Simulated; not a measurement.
# CH2F2Si at 6 levels of theory: results, times and hardware

CH2F2Si has 6 atoms, and is taken here as neutral and with spin multiplicity 1. A run at the CCSD(T)/def2-TZVPP level (163 basis functions) needed 38 s, on 2 threads of an Arm Neoverse V1. Every run below took under a minute.

Neighbour distances include: Si–F 1.59 Å, Si–C 1.71 Å, C–F 1.35 Å, Si–H 1.47 Å. Single points, computed with an electronic-structure code. Settings: def2-TZVPP (163 functions). Each run used 2 threads of an Arm Neoverse V1.

| Method | Energy (hartree) | Correlation energy (hartree) | HOMO–LUMO gap (eV) | Wall time | Notes |
| --- | --- | --- | --- | --- | --- |
| PBE-D4 | −528.19445 | – | – | 1.9 s |  |
| r²SCAN-D4 | −528.44613 | – | – | 3.9 s |  |
| B3LYP-D4 | −528.60650 | – | – | 2.3 s |  |
| PBE0-D4 | −528.21764 | – | 5.42 | 2.5 s |  |
| ωB97M-V | −528.49167 | – | – | 7.0 s |  |
| CCSD(T) | −527.74556 | −0.81984 | – | 38 s | 8 frozen orbitals |

At the same numerical settings on the same kind of machine, r²SCAN-D4 took about 2.1 times as long as PBE-D4, ωB97M-V about 3.8 times and CCSD(T) about 20 times.

The CCSD(T) run was launched with `dft run in.yaml --threads 2 --pin off --events-out ev --progress --plain --max-ram 4352MiB`.

Each time is the wall time of a single run on a shared host, where other jobs can slow it. The times of the program are those of a development build of December 2026. Unless noted, its times include a search for a lower state from other starts. The results hold for the settings shown, and need not be converged.
